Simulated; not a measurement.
# How long does CCSD(T) take for C6H6BrP?

C6H6BrP (SMILES Cc1cc(Br)ccp1) has 14 atoms, and is taken here as neutral and with spin multiplicity 1. A run at the CCSD(T)/def2-SVP level (164 basis functions) took 18 s, on 4 threads of an Intel Xeon 6975P-C (Granite Rapids). Every run below took under a minute.

Neighbour distances: C–Br 1.91 Å, C–P 1.75 to 1.77 Å, C–C 1.40 to 1.51 Å, C–H 1.10 to 1.11 Å. Single points, run with an electronic-structure code. Each run used 4 threads of an Intel Xeon 6975P-C (Granite Rapids).

| Method | Basis | Energy (hartree) | Correlation energy (hartree) | Wall time | Notes |
| --- | --- | --- | --- | --- | --- |
| MP2 | def2-TZVPP (360 functions) | −3145.31442 | −1.39007 | 10 s | 20 frozen orbitals |
| CCSD(T) | def2-SVP (164 functions) | −3144.48038 | −1.23979 | 18 s | 20 frozen orbitals |

No cost ratio is given, since the runs differ in settings.

Another geometry was used too. Neighbour distances: C–Br 1.91 Å, C–P 1.73 to 1.75 Å, C–C 1.38 to 1.50 Å, C–H 1.08 to 1.09 Å. Single point, computed with an electronic-structure code. Settings: def2-SVP (164 functions); no search from other starts. r²SCAN-D4 took 1.3 s on 4 threads of an Intel Xeon 6975P-C (Granite Rapids). Result: energy −3146.99567 hartree.

The CCSD(T)/def2-SVP run was launched with `dft run input.yaml --threads 4 --pin off --max-ram 7830MiB --events-out events.jsonl --progress --plain --runs-dir runs`.

Each time is the wall time of a single run on a host shared with other jobs, which makes it rough. The times of the program are those of a development build of December 2026. Unless noted, its times include a search for a lower state from other starts. The results hold for the settings shown, and need not be converged.
